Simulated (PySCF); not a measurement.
# Timings for C5H5Sm: BLYP, B3LYP and more

C5H5Sm has 11 atoms, and is taken here with a charge of +1 and with spin multiplicity 1. A run at the B3LYP level (126 basis functions) took 6.8 s in PySCF, on 2 threads of an Arm Neoverse V2, building on an earlier run. Every run below took under a minute.

Neighbour distances: Sm–C 2.72 Å, C–C 1.42 Å, C–H 1.09 Å. Single points with forces, computed with PySCF 2.14.0. Settings: Sm lcecp-0-SVP with ECP52, C def2-SVP, H def2-SVP (126 functions); density fitting; 6 f electrons in the core, outside the multiplicity; started from an earlier run.

| Method | Energy (hartree) | HOMO–LUMO gap (eV) | Wall time | Hardware |
| --- | --- | --- | --- | --- |
| BLYP | −221.93907 | 2.85 | 7.8 s | 2 threads, Arm Neoverse V2 |
| BP86 | −222.11563 | 3.41 | 7.4 s | 2 threads, Arm Neoverse V2 |
| TPSS | −222.12151 | 3.28 | 22 s | 2 threads, Arm Neoverse V1 |
| B3LYP | −222.07750 | 4.14 | 6.8 s | 2 threads, Arm Neoverse V2 |
| CAM-B3LYP | −221.91560 | 6.38 | 9.3 s | 2 threads, Arm Neoverse V2 |

No ratio to BLYP is drawn for TPSS, B3LYP or CAM-B3LYP, because of different hardware or a start from an earlier run.

The B3LYP run was launched with `OMP_NUM_THREADS=2 python run.py`.

Times are wall-clock times, each measured once on a host shared with other jobs, which makes it rough. Results belong to these settings; their convergence is not shown here.
